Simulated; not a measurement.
# What PBE and RPA@PBE cost for Be4S5

Be4S5 has 9 atoms, and is taken here with a charge of −1 and with spin multiplicity 2. A run at the RPA@PBE/def2-TZVPD level (318 basis functions) needed 20 s, on 4 threads of an AMD EPYC 7B13 (Zen 3), building on an earlier run. Every run below took under a minute.

Neighbour distances: Be–S 1.96 to 2.22 Å, Be–Be 2.32 Å. Single points, computed with an electronic-structure code. Settings: unrestricted; no search from other starts. Each one ran with 4 threads of an AMD EPYC 7B13 (Zen 3).

| Method | Basis | Energy (hartree) | Correlation energy (hartree) | Wall time | Notes |
| --- | --- | --- | --- | --- | --- |
| PBE-D4 | def2-TZVPD (318 functions) | −2049.57813 | – | 12 s | started from an earlier run; also forces |
| revPBE-D4 | def2-TZVPD (318 functions) | −2050.19561 | – | 11 s | started from an earlier run |
| r²SCAN-D4 | def2-TZVPD (318 functions) | −2050.37324 | – | 21 s | started from an earlier run |
| HF | STO-3G (65 functions) | −2024.17610 | – | 1.2 s |  |
| LC-ωPBE | def2-TZVPD (318 functions) | −2049.84682 | – | 34 s | started from an earlier run |
| PBE0-D4 | def2-TZVPD (318 functions) | −2049.75175 | – | 20 s | started from an earlier run |
| r²SCANh-D4 | def2-TZVPD (318 functions) | −2050.36200 | – | 28 s | started from an earlier run |
| MP2 | def2-TZVPD (318 functions) | −2047.87212 | −1.13900 | 40 s | 25 frozen orbitals; started from an earlier run |
| RPA@PBE | def2-TZVPD (318 functions) | −2048.58457 | −1.94361 | 20 s | 25 frozen orbitals; started from an earlier run |

No ratio to PBE-D4/def2-TZVPD is drawn for the higher levels, since the runs differ in settings.

The RPA@PBE/def2-TZVPD run was launched with `dft run in.yaml --threads 4 --pin off --events-out ev --progress --plain --max-ram 4787MiB`.

Each time is the wall time of a single run on a host shared with other jobs, which makes it rough. The times of the program are those of a development build of December 2026. The results hold for the settings shown, and need not be converged.
